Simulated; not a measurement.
How long does CCSD(T) take for C10H16N2?

C10H16N2 (SMILES CN(C)c1ccc(N(C)C)cc1) has 28 atoms, and is taken here as neutral and with spin multiplicity 1. A run at the CCSD(T)/def2-TZVPP level (596 basis functions) finished in 5.1 min, on one NVIDIA H100 GPU and 4 threads of an AMD EPYC 7R13 (Zen 3). Every run below took under ten minutes.

Neighbour distances: C–N 1.39 to 1.44 Å, C–C 1.38 to 1.40 Å, C–H 1.08 to 1.10 Å. Single points, computed with an electronic-structure code. Each run used one NVIDIA H100 GPU and 4 threads of an AMD EPYC 7R13 (Zen 3).

Method        Basis                        Energy (hartree)  Correlation energy (hartree)  HOMO–LUMO gap (eV)  Wall time  Notes
LDA           def2-TZVPP (596 functions)   −495.85070        –                             2.99                2.8 s
revPBE-D4     def2-TZVPP (596 functions)   −500.30028        –                             3.12                3.1 s
B97M-V        def2-TZVPP (596 functions)   −500.36549        –                             3.47                4.8 s
r²SCAN-D4     def2-TZVPP (596 functions)   −500.07342        –                             3.36                4.5 s      also forces
CAM-B3LYP-D4  def2-TZVPP (596 functions)   −500.11127        –                             7.07                3.7 s
HSE06-D4      def2-TZVPP (596 functions)   −499.75524        –                             4.13                3.4 s
PBE0-D4       def2-TZVPP (596 functions)   −499.78590        –                             4.88                3.0 s
PBE-QIDH      def2-TZVPP (596 functions)   −499.68643        –                             –                   6.5 s      12 frozen orbitals
MP2           def2-QZVPP (1164 functions)  −499.26827        −2.20893                      –                   22 s       12 frozen orbitals
RPA@PBE       def2-TZVPP (596 functions)   −500.26184        −3.33951                      –                   5.5 s      12 frozen orbitals
CCSD(T)       def2-TZVPP (596 functions)   −499.28112        −2.24388                      –                   5.1 min    12 frozen orbitals

No ratio to LDA/def2-TZVPP is drawn for the higher levels, because of different settings or a GPU on a shared host.

The CCSD(T)/def2-TZVPP run was launched with:
    dft run in.yaml --threads 4 --pin off --events-out ev --progress --plain --max-ram 46080MiB --backend cuda --devices 0, --max-vram 37GiB

Times are wall-clock times, each measured once on a shared host, where other jobs can slow it. Other jobs may have used the GPU too. The program was a development build of December 2026, and later builds may differ in speed. Unless noted, its times include a search for a lower state from other starts. The results hold for the settings shown, and need not be converged.
